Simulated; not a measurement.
# How long does PBE0 take for In10P10?

In10P10 has 20 atoms, and is taken here with a charge of +1 and with spin multiplicity 2. A run at the PBE0-D4/def2-SVP level (440 basis functions) finished in 8.5 s, on one NVIDIA H100 GPU and 2 threads of an AMD EPYC 7R13 (Zen 3), building on an earlier run. Every run below took under ten seconds.

Neighbour distances: In–In 2.99 to 3.50 Å, In–P 2.43 to 2.93 Å, P–P 2.20 to 2.22 Å. Single points, run with an electronic-structure code. Settings: def2-SVP (440 functions); unrestricted; no search from other starts; density fitting; core potential; started from an earlier run. Each one ran with one NVIDIA H100 GPU and 2 threads of an AMD EPYC 7R13 (Zen 3).
- PBE-D4: 5.0 s; energy −5312.76377 hartree
- PBE0-D4: 8.5 s; energy −5312.98329 hartree

No cost ratio is given, because of a start from an earlier run.

The PBE0-D4 run was launched with `dft run in.yaml --threads 2 --pin off --events-out ev --progress --plain --max-ram 31744MiB --backend cuda --devices 0, --max-vram 18GiB`.

Times are wall-clock times, each measured once on a shared host, where other jobs can slow it. Other jobs may have used the GPU too. The times of the program are those of a development build of December 2026. Results belong to these settings; their convergence is not shown here.
